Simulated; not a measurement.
C2H2OSn at 2 levels of theory: results, times and hardware

C2H2OSn (SMILES C=[C]1[O][Sn]1) has 6 atoms, and is taken here as neutral and with spin multiplicity 1. A run at the r²SCAN-D4/def2-SVP level (78 basis functions) needed 1.1 s, on 2 threads of an Intel Xeon at 2.7 GHz. Every run below took under ten seconds.

Neighbour distances include: Sn–O 2.09 Å, Sn–C 2.13 Å, C–O 1.37 Å, C–C 1.32 Å. Single points, run with an electronic-structure code. Each one ran with 2 threads of an Intel Xeon at 2.7 GHz.

Method     Basis                    Energy (hartree)  Wall time  Notes
r²SCAN-D4  def2-SVP (78 functions)  −366.75711        1.1 s      no search from other starts; core potential
HF         STO-3G (44 functions)    −6113.00587       0.54 s

No cost ratio is given, since the runs differ in settings.

The r²SCAN-D4/def2-SVP run was launched with:
    dft run input.yaml --threads 2 --pin off --max-ram 4350MiB --events-out events.jsonl --progress --plain --runs-dir runs

Times are wall-clock times, each measured once on a host shared with other jobs, which makes it rough. The program was a development build of December 2026, and later builds may differ in speed. Unless noted, its times include a search for a lower state from other starts. The results hold for the settings shown, and need not be converged.
